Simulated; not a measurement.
# Si2NH4ClF2 at 8 levels of theory: results, times and hardware

Si2NH4ClF2 (SMILES F[SiH](F)N[SiH2]Cl) has 10 atoms, and is taken here as neutral and with spin multiplicity 1. A run at the CCSD(T)/def2-TZVPP level (275 basis functions) needed 5.7 min, on 4 threads of an Arm Neoverse V1. Every run below took under ten minutes.

Neighbour distances include: Si–Cl 2.06 Å, Si–F 1.58 Å, Si–N 1.70 to 1.72 Å, Si–H 1.47 to 1.48 Å. Single points, computed with an electronic-structure code. Each run used 4 threads of an Arm Neoverse V1.

| Method | Basis | Energy (hartree) | Correlation energy (hartree) | HOMO–LUMO gap (eV) | Dipole (D) | Wall time | Notes |
| --- | --- | --- | --- | --- | --- | --- | --- |
| PBE-D4 | def2-TZVPP (275 functions) | −1295.69071 | – | 6.68 | 2.61 | 3.3 s | also forces |
| r²SCAN-D4 | def2-TZVPP (275 functions) | −1296.24677 | – | 7.48 | 2.70 | 6.5 s | also forces |
| B3LYP-D4 | def2-TZVPP (275 functions) | −1296.50873 | – | 8.44 | 2.77 | 7.0 s | also forces |
| PBE0-D4 | def2-TZVPP (275 functions) | −1295.79147 | – | 8.96 | – | 4.5 s |  |
| ωB97X-V | def2-TZVPP (275 functions) | −1296.19258 | – | 13.36 | – | 11 s |  |
| B2PLYP | def2-TZVPP (275 functions) | −1295.92448 | – | – | – | 7.5 s | 18 frozen orbitals |
| MP2 | def2-QZVPP (501 functions) | −1294.72356 | −1.23303 | – | – | 28 s | 18 frozen orbitals |
| CCSD(T) | def2-TZVPP (275 functions) | −1294.65825 | −1.21214 | – | – | 5.7 min | 18 frozen orbitals |

At the same numerical settings on the same kind of machine, r²SCAN-D4/def2-TZVPP took about 2.0 times as long as PBE-D4/def2-TZVPP, and B3LYP-D4/def2-TZVPP about 2.1 times. No ratio to PBE-D4/def2-TZVPP is drawn for the other higher levels, since the runs differ in settings.

The CCSD(T)/def2-TZVPP run was launched with `dft run in.yaml --threads 4 --pin off --events-out ev --progress --plain --max-ram 10444MiB`.

Each time is the wall time of a single run on a host shared with other jobs, which makes it rough. The program was a development build of December 2026, and later builds may differ in speed. Unless noted, its times include a search for a lower state from other starts. Results belong to these settings; their convergence is not shown here.
